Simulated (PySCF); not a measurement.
# CuAsH3I: results and run times by method

CuAsH3I (SMILES [AsH3]->[Cu][I]) has 6 atoms, and is taken here as neutral and with spin multiplicity 1. A run at the B3LYP-D3(BJ)/ma-def2-SVP level (116 basis functions) took 8.3 s in PySCF, on 1 thread of an Intel Xeon Platinum 8175M (Skylake). Every run below took under ten seconds.

Neighbour distances: Cu–I 2.40 Å, Cu–As 2.27 Å, As–H 1.53 Å. Single points, run with PySCF 2.14.0 (with in-house routines). Settings: ma-def2-SVP (116 functions); density fitting; core potential. Each one ran with 1 thread of an Intel Xeon Platinum 8175M (Skylake).

| Method | Energy (hartree) | HOMO–LUMO gap (eV) | Dipole (D) | Wall time |
| --- | --- | --- | --- | --- |
| B3LYP-D3(BJ) | −4175.65337 | 4.61 | 7.68 | 8.3 s |
| ωB97X-D3(BJ) | −4175.46846 | 8.62 | 8.36 | 6.8 s |

Each time is the wall time of a single run on a shared host, where other jobs can slow it. The results hold for the settings shown, and need not be converged.
